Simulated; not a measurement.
# How long does r²SCAN take for AlSnSiH5ClF?

AlSnSiH5ClF has 10 atoms, and is taken here as neutral and with spin multiplicity 1. A run at the r²SCAN-D4/def2-SVP level (119 basis functions) needed 2.2 s, on 2 threads of an Intel Xeon 6975P-C (Granite Rapids). Every run below took under ten seconds.

Neighbour distances include: Sn–Si 2.96 Å, Si–Cl 2.41 Å, Al–Cl 2.12 Å, Al–F 1.70 Å. Single points, computed with an electronic-structure code. Hardware for each run: 2 threads of an Intel Xeon 6975P-C (Granite Rapids).
- r²SCAN-D4 (def2-SVP, 119 functions; no search from other starts; core potential): 2.2 s; energy −1308.82960 hartree, HOMO–LUMO gap 0.64 eV
- HF (STO-3G, 64 functions): 1.1 s; energy −7043.31003 hartree

No cost ratio is given, since the runs differ in settings.

The r²SCAN-D4/def2-SVP run was launched with `dft run input.yaml --threads 2 --pin off --max-ram 4350MiB --events-out events.jsonl --progress --plain --runs-dir runs`.

Each time is the wall time of a single run on a host shared with other jobs, which makes it rough. The program was a development build of December 2026, and later builds may differ in speed. Unless noted, its times include a search for a lower state from other starts. The results hold for the settings shown, and need not be converged.
